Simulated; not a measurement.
# CuIn15O24 at 2 levels of theory: results, times and hardware

The system is a supercell of composition CuIn15O24 with a charge of −1 per cell. A run at the r²SCAN level (40 atoms, 3×3×3 k mesh) needed 2.8 min, on 4 threads of an Intel Xeon 6975P-C (Granite Rapids).

Starting cell: 40 atoms, edges of 7.971 Å, angles of 87°, 12.61 Å³ per atom. Relaxation of the atoms, run with an electronic-structure code. Further output: populations and field gradients. Settings: plane waves to 420 eV with PAW; a 3×3×3 k mesh; spin-polarised. PBE took 7.3 min on 4 threads of an Intel Xeon 6975P-C (Granite Rapids). Result: no gap, net moment 1.07 μB.

Cell: 40 atoms, edges of 7.971 Å, angles of 87°, 12.61 Å³ per atom. Its atoms' positions may differ from those above. Single point with forces, stress, populations and field gradients, computed with an electronic-structure code. Settings: plane waves to 500 eV with PAW; a 3×3×3 k mesh; spin-polarised. r²SCAN took 2.8 min on 4 threads of an Intel Xeon 6975P-C (Granite Rapids). Result: gap 0.17 eV, largest force 0.252 eV/Å, net moment 1.00 μB.

The r²SCAN run was launched with `dft run input.yaml --threads 4 --pin off --max-ram 10240MiB --backend cpu --events-out ev --progress --plain --runs-dir out`.

Times are wall-clock times, each measured once on a host shared with other jobs, which makes it rough. The program was a development build of December 2026, and later builds may differ in speed. With spin, its times can include a search for a lower state. Gaps lie between the cell's highest filled and lowest empty level on the k mesh. Results belong to these settings; their convergence is not shown here.
